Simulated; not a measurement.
# The cost of calculations on Ge7O16

The system is a supercell of composition Ge7O16 with a charge of −4 per cell. A run at the PBE0 level (23 atoms, 1×1×1 k mesh) took 5.8 s, on 8 threads of an Arm Neoverse V2. Every run below took under ten seconds.

Starting cell: 23 atoms, edges of 6.347, 6.347 and 5.811 Å, angles of 90°, 10.18 Å³ per atom. Relaxation of the atoms, computed with an electronic-structure code. Settings: plane waves to 420 eV with PAW (an earlier set); a 1×1×1 shifted k mesh; no spin polarisation. PBE took 3.6 s on 8 threads of an Intel Xeon Platinum 8488C (Sapphire Rapids). Result: gap 2.80 eV.

Cell: 23 atoms, edges of 6.347, 6.347 and 5.811 Å, angles of 90°, 10.18 Å³ per atom. Its atoms' positions may differ from those above. Single point with forces, computed with an electronic-structure code. Settings: plane waves to 420 eV with PAW (an earlier set); a 1×1×1 k mesh; no spin polarisation. PBE0 took 5.8 s on 8 threads of an Arm Neoverse V2. Result: gap 3.48 eV, largest force 0.978 eV/Å.

At one k point in this cell, the results of PBE0 may be off. The forces show that the atoms are well away from equilibrium.

The PBE0 run was launched with `dft run input.yaml --threads 8 --pin off --max-ram 18841MiB --backend cpu --events-out ev --progress --plain --runs-dir out`.

Times are wall-clock times, each measured once on a shared host, where other jobs can slow it. The program was a development build of December 2026, and later builds may differ in speed. Gaps lie between the cell's highest filled and lowest empty level on the k mesh. The 1×1×1 mesh is coarse, and a denser one would cost more. The results hold for the settings shown, and need not be converged.
